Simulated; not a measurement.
# GaSi3HF at 2 levels of theory: results, times and hardware

GaSi3HF (SMILES [F][Ga][SiH]=[Si]=[Si]) has 6 atoms, and is taken here as neutral and with spin multiplicity 2. A run at the r²SCAN-D4/def2-SVP level (105 basis functions) finished in 8.7 s, on 2 threads of an Arm Neoverse V2. Every run below took under a minute.

Neighbour distances: Ga–Si 2.68 Å, Ga–F 1.89 Å, Si–Si 2.18 to 2.25 Å, Si–H 1.59 Å. Single points, computed with an electronic-structure code. Settings: unrestricted. Each one ran with 2 threads of an Arm Neoverse V2.

| Method | Basis | Energy (hartree) | Wall time | Notes |
| --- | --- | --- | --- | --- |
| r²SCAN-D4 | def2-SVP (105 functions) | −2892.95264 | 8.7 s | no search from other starts |
| HF | STO-3G (51 functions) | −2856.17745 | 33 s |  |

No ratio is drawn from the two times, since the runs differ in settings. ⟨S²⟩ of the unrestricted determinant reaches 2.79, against 0.75 for a pure spin state.

The r²SCAN-D4/def2-SVP run was launched with `dft run input.yaml --threads 2 --pin off --max-ram 4350MiB --events-out events.jsonl --progress --plain --runs-dir runs`.

Each time is the wall time of a single run on a host shared with other jobs, which makes it rough. The program was a development build of December 2026, and later builds may differ in speed. Unless noted, its times include a search for a lower state from other starts. The results hold for the settings shown, and need not be converged.
